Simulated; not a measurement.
# Ti2H2: results and run times by method

Ti2H2 has 4 atoms, and is taken here as neutral and with spin multiplicity 5, which need not be its ground state. A run at the CCSD(T)/def2-TZVPP level (156 basis functions) finished in 2.9 min, on 4 threads of an Arm Neoverse V1, building on an earlier run. Every run below took under five minutes.

Neighbour distances: Ti–Ti 1.99 Å, Ti–H 1.77 Å. Single points, run with an electronic-structure code. Settings: unrestricted. Hardware for each run: 4 threads of an Arm Neoverse V1.

| Method | Basis | Energy (hartree) | Correlation energy (hartree) | Wall time | Notes |
| --- | --- | --- | --- | --- | --- |
| PBE-D4 | def2-TZVP (102 functions) | −1699.49793 | – | 2.4 min | started from an earlier run |
| revPBE-D4 | def2-TZVP (102 functions) | −1699.75657 | – | 9.5 s | no search from other starts; started from an earlier run |
| r²SCAN-D4 | def2-TZVP (102 functions) | −1699.86543 | – | 35 s | no search from other starts; started from an earlier run |
| HF | STO-3G (38 functions) | −1680.30631 | – | 0.70 s | no search from other starts |
| HSE06-D4 | def2-TZVP (102 functions) | −1699.48672 | – | 19 s | no search from other starts; started from an earlier run |
| PBE-QIDH | def2-TZVP (102 functions) | −1699.20117 | – | 60 s | 10 frozen orbitals; no search from other starts; started from an earlier run |
| MP2 | def2-TZVP (102 functions) | −1698.39997 | −0.60953 | 32 s | 10 frozen orbitals; no search from other starts; started from an earlier run |
| RPA@PBE | def2-TZVP (102 functions) | −1698.80714 | −1.20756 | 26 s | 10 frozen orbitals; no search from other starts; started from an earlier run |
| CCSD(T) | def2-TZVPP (156 functions) | −1698.63802 | −0.83966 | 2.9 min | 10 frozen orbitals; no search from other starts; started from an earlier run |

No ratio to PBE-D4/def2-TZVP is drawn for the higher levels, since the runs differ in settings. ⟨S²⟩ of the unrestricted determinant reaches 6.64, against 6.00 for a pure spin state. The T1 diagnostic reaches 0.086, so coupled cluster is less dependable here than usual.

The CCSD(T)/def2-TZVPP run was launched with `dft run in.yaml --threads 4 --pin off --events-out ev --progress --plain --max-ram 3916MiB`.

Times are wall-clock times, each measured once on a host shared with other jobs, which makes it rough. The program was a development build of December 2026, and later builds may differ in speed. Unless noted, its times include a search for a lower state from other starts. The results hold for the settings shown, and need not be converged.
